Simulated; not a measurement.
# What PBE and PBE0 cost for C2H3AgClN

C2H3AgClN has 8 atoms, and is taken here as neutral and with spin multiplicity 3, which need not be its ground state. A run at the PBE0-D4/def2-TZVP level (188 basis functions) needed 37 s, on 4 threads of an Arm Neoverse V1. Every run below took under a minute.

Neighbour distances include: Ag–Cl 2.28 Å, Ag–N 2.08 Å, C–N 1.15 Å, C–C 1.45 Å. Single points, run with an electronic-structure code. Settings: def2-TZVP (188 functions); unrestricted; no search from other starts; core potential. Each run used 4 threads of an Arm Neoverse V1.
- PBE-D4 (started from an earlier run): 23 s; energy −739.56961 hartree
- r²SCAN-D4 (started from an earlier run): 28 s; energy −739.84377 hartree
- PBE0-D4: 37 s; energy −739.57944 hartree

No ratio to PBE-D4 is drawn for r²SCAN-D4 or PBE0-D4, because of different settings or a start from an earlier run.

The PBE0-D4 run was launched with `dft run in.yaml --threads 4 --pin off --events-out ev --progress --plain --max-ram 3916MiB`.

Each time is the wall time of a single run on a shared host, where other jobs can slow it. The program was a development build of December 2026, and later builds may differ in speed. Results belong to these settings; their convergence is not shown here.
